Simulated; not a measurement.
# Timings for Ge5Si3: PBEsol and HSE06

The system is a periodic cell of composition Ge5Si3. A run at the HSE06 level (64 atoms, 1×1×1 k mesh) took 36 s, on one NVIDIA GB300 GPU and 8 threads of an Arm Neoverse V2. Every run below took under a minute.

Cell: 64 atoms, space group P1, edges of 11.155 Å, angles of 90°, 21.69 Å³ per atom. Single point with forces, populations and analysis of states, run with an electronic-structure code. Settings: plane waves to 420 eV with PAW; a 1×1×1 k mesh; no spin polarisation. HSE06 took 36 s on one NVIDIA GB300 GPU and 8 threads of an Arm Neoverse V2. Result: gap 1.13 eV, largest force 0.032 eV/Å.

Starting cell: 64 atoms, space group P1, edges of 11.167 Å, angles of 90°, 21.76 Å³ per atom. Relaxation of the atoms and part of the cell, computed with an electronic-structure code. Further output: populations. Settings: plane waves to 420 eV with PAW; a 1×1×1 shifted k mesh; no spin polarisation. PBEsol took 5.0 s on one NVIDIA GB300 GPU and 8 threads of an Arm Neoverse V2. Result: relaxed volume 21.69 Å³/atom, gap 1.55 eV.

Times are wall-clock times, each measured once on a host shared with other jobs, which makes it rough. Other jobs may have used the GPU too. The program was a development build of December 2026, and later builds may differ in speed. Gaps are read on the k mesh, which can miss the band edges. The results hold for the settings shown, and need not be converged.
